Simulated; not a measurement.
# C5H6BrNSi: results and run times by method

C5H6BrNSi (SMILES [SiH3]c1cc(Br)ccn1) has 14 atoms, and is taken here as neutral and with spin multiplicity 1. A run at the r²SCAN-D4/def2-SVP level (164 basis functions) took 11 s, on 2 threads of an AMD EPYC (Zen 3).

Neighbour distances include: C–Br 1.91 Å, Si–C 1.90 Å, C–N 1.32 to 1.33 Å, C–C 1.38 to 1.39 Å. Single points, computed with an electronic-structure code. Each one ran with 2 threads of an AMD EPYC (Zen 3).
- r²SCAN-D4 (def2-SVP, 164 functions; no search from other starts): 11 s; energy −3111.76687 hartree, HOMO–LUMO gap 4.14 eV
- HF (STO-3G, 63 functions): 2.0 s; energy −3074.51425 hartree

No ratio is drawn from the two times, since the runs differ in settings.

The r²SCAN-D4/def2-SVP run was launched with `dft run input.yaml --threads 2 --pin off --max-ram 5220MiB --events-out events.jsonl --progress --plain --runs-dir runs`.

Times are wall-clock times, each measured once on a host shared with other jobs, which makes it rough. The program was a development build of December 2026, and later builds may differ in speed. Unless noted, its times include a search for a lower state from other starts. The results hold for the settings shown, and need not be converged.
